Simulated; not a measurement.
Si2H3O2Cl at 2 levels of theory: results, times and hardware

Si2H3O2Cl has 8 atoms, and is taken here as neutral and with spin multiplicity 3, which need not be its ground state. A run at the PBE0/def2-TZVPD level (239 basis functions) took 41 s, on 1 thread of an Intel Xeon 6975P-C (Granite Rapids). Every run below took under a minute.

Neighbour distances: Si–Cl 2.05 Å, Si–Si 2.40 Å, Si–O 1.68 to 1.70 Å, Si–H 1.47 to 1.48 Å. Single point, run with an electronic-structure code. Settings: def2-TZVPD (239 functions); unrestricted. PBE0 took 41 s on 1 thread of an Intel Xeon 6975P-C (Granite Rapids). Result: energy −1190.95238 hartree.

Another geometry was used too. Neighbour distances: Si–Cl 1.96 Å, Si–Si 2.40 Å, Si–O 1.66 to 1.67 Å, Si–H 1.44 Å. Single point, run with an electronic-structure code. Settings: def2-SVP (97 functions); unrestricted; no search from other starts. r²SCAN-D4 took 6.6 s on 1 thread of an Intel Xeon 6975P-C (Granite Rapids). Result: energy −1190.77415 hartree.

The PBE0/def2-TZVPD run was launched with:
    dft run input.yaml --threads 1 --pin off --max-ram 2610MiB --events-out events.jsonl --progress --plain --runs-dir runs

Times are wall-clock times, each measured once on a shared host, where other jobs can slow it. The program was a development build of December 2026, and later builds may differ in speed. Unless noted, its times include a search for a lower state from other starts. Results belong to these settings; their convergence is not shown here.
